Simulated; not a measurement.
# SnSi3H9Cl: results and run times by method

SnSi3H9Cl (SMILES [SiH3][SiH2][SnH]([SiH3])[Cl]) has 14 atoms, and is taken here as neutral and with spin multiplicity 1. A run at the CCSD(T)/def2-SVP level (143 basis functions) finished in 29 s, on 2 threads of an Arm Neoverse V2. Every run below took under a minute.

Neighbour distances include: Sn–Cl 2.39 Å, Sn–Si 2.57 to 2.58 Å, Si–Si 2.34 Å, Sn–H 1.72 Å. Single points, run with an electronic-structure code. Settings: core potential. Hardware for each run: 2 threads of an Arm Neoverse V2.
- MP2 (def2-TZVPP, 344 functions; 24 frozen orbitals): 14 s; energy −1545.87813 hartree, correlation energy −0.89817 hartree
- CCSD(T) (def2-SVP, 143 functions; 24 frozen orbitals): 29 s; energy −1545.16174 hartree, correlation energy −0.65560 hartree

No cost ratio is given, since the runs differ in settings.

Another geometry was used too. Neighbour distances include: Sn–Cl 2.38 Å, Sn–Si 2.60 to 2.61 Å, Si–Si 2.32 Å, Sn–H 1.78 Å. Single point, computed with an electronic-structure code. Settings: def2-SVP (143 functions); no search from other starts; core potential. r²SCAN-D4 took 3.6 s on 2 threads of an Arm Neoverse V2. Result: energy −1547.96344 hartree, HOMO–LUMO gap 4.23 eV.

The CCSD(T)/def2-SVP run was launched with `dft run input.yaml --threads 2 --pin off --max-ram 6090MiB --events-out events.jsonl --progress --plain --runs-dir runs`.

Times are wall-clock times, each measured once on a host shared with other jobs, which makes it rough. The times of the program are those of a development build of December 2026. Unless noted, its times include a search for a lower state from other starts. Results belong to these settings; their convergence is not shown here.
